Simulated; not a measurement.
# Timings for BGeSiH: PBE, CCSDT(Q) and more

BGeSiH has 4 atoms, and is taken here as neutral and with spin multiplicity 3, which need not be its ground state. A run at the CCSDT(Q)/cc-pVDZ level (64 basis functions) needed 86 s, on 1 thread of an Intel Xeon Platinum 8488C (Sapphire Rapids). Every run below took under five minutes.

Neighbour distances: Ge–Si 2.25 Å, B–Ge 2.04 Å, B–Si 1.95 Å, Si–H 1.49 Å. Single points, computed with an electronic-structure code.

| Method | Basis | Energy (hartree) | Correlation energy (hartree) | Dipole (D) | Wall time | Hardware | Notes |
| --- | --- | --- | --- | --- | --- | --- | --- |
| PBE | cc-pVDZ (64 functions) | −2391.26980 | – | – | 4.2 s | 1 thread, Intel Xeon Platinum 8488C (Sapphire Rapids) | unrestricted |
| r²SCAN | cc-pVDZ (64 functions) | −2391.71789 | – | 1.27 | 7.0 s | 1 thread, Intel Xeon Platinum 8488C (Sapphire Rapids) | unrestricted; also forces |
| HF | cc-pVDZ (64 functions) | −2389.38891 | – | – | 3.9 s | 1 thread, Intel Xeon Platinum 8488C (Sapphire Rapids) | unrestricted |
| B3LYP | cc-pVDZ (64 functions) | −2391.82841 | – | – | 4.0 s | 1 thread, Intel Xeon Platinum 8488C (Sapphire Rapids) | unrestricted |
| HSE06 | cc-pVDZ (64 functions) | −2391.34238 | – | – | 6.0 s | 1 thread, Intel Xeon Platinum 8488C (Sapphire Rapids) | unrestricted |
| ωB97X-V | cc-pVDZ (64 functions) | −2391.50294 | – | – | 12 s | 1 thread, Intel Xeon Platinum 8488C (Sapphire Rapids) | unrestricted |
| B2PLYP | cc-pVDZ (64 functions) | −2391.18914 | – | – | 6.0 s | 1 thread, Intel Xeon Platinum 8488C (Sapphire Rapids) | 20 frozen orbitals; unrestricted |
| MP2 | STO-3G (33 functions) | −2362.20984 | −0.14090 | – | 1.8 s | 1 thread, Intel Xeon Platinum 8488C (Sapphire Rapids) | 15 frozen orbitals; restricted open-shell; no search from other starts; also forces |
| RPA@PBE | cc-pVDZ (64 functions) | −2389.77513 | −0.42213 | – | 8.5 s | 1 thread, Intel Xeon Platinum 8488C (Sapphire Rapids) | 20 frozen orbitals; unrestricted |
| SC-NEVPT2(10,10) | cc-pVDZ (64 functions) | −2389.61957 | – | – | 34 s | 1 thread, Intel Xeon Platinum 8488C (Sapphire Rapids) | frozen core; restricted open-shell |
| CCSD(T) | cc-pVDZ (64 functions) | −2389.66188 | −0.27297 | – | 32 s | 1 thread, Intel Xeon Platinum 8488C (Sapphire Rapids) | 20 frozen orbitals; unrestricted; also forces |
| CCSD(T) | cc-pVTZ (121 functions) | −2389.79751 | −0.32258 | – | 31 s | 1 × NVIDIA H100 + 2 threads, AMD EPYC 7R13 (Zen 3) | 20 frozen orbitals; unrestricted; also forces |
| CCSDT(Q) | cc-pVDZ (64 functions) | −2389.66531 | −0.27640 | – | 86 s | 1 thread, Intel Xeon Platinum 8488C (Sapphire Rapids) | 20 frozen orbitals; unrestricted |

No ratio to PBE/cc-pVDZ is drawn for the higher levels, because of different hardware or settings or searches for a lower state. CCSDT(Q)/cc-pVDZ lies 3.43 millihartree below CCSD(T)/cc-pVDZ. A busy host probably lengthened the run of CCSD(T)/cc-pVTZ.

The CCSDT(Q)/cc-pVDZ run was launched with `dft run in.yaml --threads 1 --pin off --events-out ev --progress --plain --max-ram 2393MiB`.

Times are wall-clock times, each measured once on a shared host, where other jobs can slow it. Other jobs may have used the GPU too. The program was a development build of December 2026, and later builds may differ in speed. Unless noted, its times include a search for a lower state from other starts. The results hold for the settings shown, and need not be converged.
